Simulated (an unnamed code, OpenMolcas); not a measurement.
The cost of calculations on SiN2H4F

SiN2H4F has 8 atoms, and is taken here with a charge of −1 and with spin multiplicity 1. A run at the CCSD(T)/def2-SVP level (80 basis functions) took 6.0 s in the unnamed code, on 1 thread of an Arm Neoverse V1.

Neighbour distances: Si–F 1.72 Å, Si–N 1.83 to 1.84 Å, N–H 1.02 to 1.03 Å. Single points, run with the unnamed code. Settings: def2-SVP (80 functions). Hardware for each run: 1 thread of an Arm Neoverse V1.

Method   Energy (hartree)  Correlation energy (hartree)  Wall time  Notes
PBE      −500.70095        –                             1.9 s
SVWN5    −498.38578        –                             1.0 s
r²SCAN   −500.95007        –                             4.2 s
HF       −499.40972        –                             0.64 s
B3LYP    −501.10059        –                             1.9 s
PBE0-D4  −500.74230        –                             1.9 s
ωB97M-V  −500.99254        –                             8.1 s
B2PLYP   −500.76393        –                             3.9 s      8 frozen orbitals
MP2      −500.03789        −0.62817                      0.91 s     8 frozen orbitals
RPA@PBE  −500.35076        −0.97956                      3.0 s      8 frozen orbitals
CCSD(T)  −500.08599        −0.67627                      6.0 s      8 frozen orbitals

At the same numerical settings on the same kind of machine, ωB97M-V took about 4.2 times as long as PBE, B2PLYP about 2.0 times and RPA@PBE about 1.6 times. No ratio to PBE is drawn for MP2 or CCSD(T), because of different settings or a very short run. MP2 gives 93 % of the correlation energy of CCSD(T).

Another geometry was used too. Neighbour distances: Si–F 1.61 Å, Si–N 1.70 to 1.71 Å, N–H 1.01 Å. Single points, computed with OpenMolcas 26.06. Settings: def2-SVPD (119 functions). Hardware for each run: 1 thread of an Intel Xeon Platinum 8259CL (Cascade Lake).

Method  Energy (hartree)  Correlation energy (hartree)  HOMO–LUMO gap (eV)  Notes
PBE     −500.72357        –                             2.05
r²SCAN  −500.96371        –                             2.54
HF      −499.41424        –                             7.24
B3LYP   −501.12251        –                             3.09
MP2     −500.09086        −0.67662                      –                   8 frozen orbitals

The highest filled level lies above zero in at least one run, where the extra charge is then held only by the finite basis.

The CCSD(T)/def2-SVP run was launched with:
    dft run in.yaml --threads 1 --pin off --max-ram 3480MiB --events-out events.jsonl --progress --plain --runs-dir runs

Times are wall-clock times, each measured once on a shared host, where other jobs can slow it. The times of the unnamed code are those of a development build of December 2026. Unless noted, its times include a search for a lower state from other starts. The results hold for the settings shown, and need not be converged.
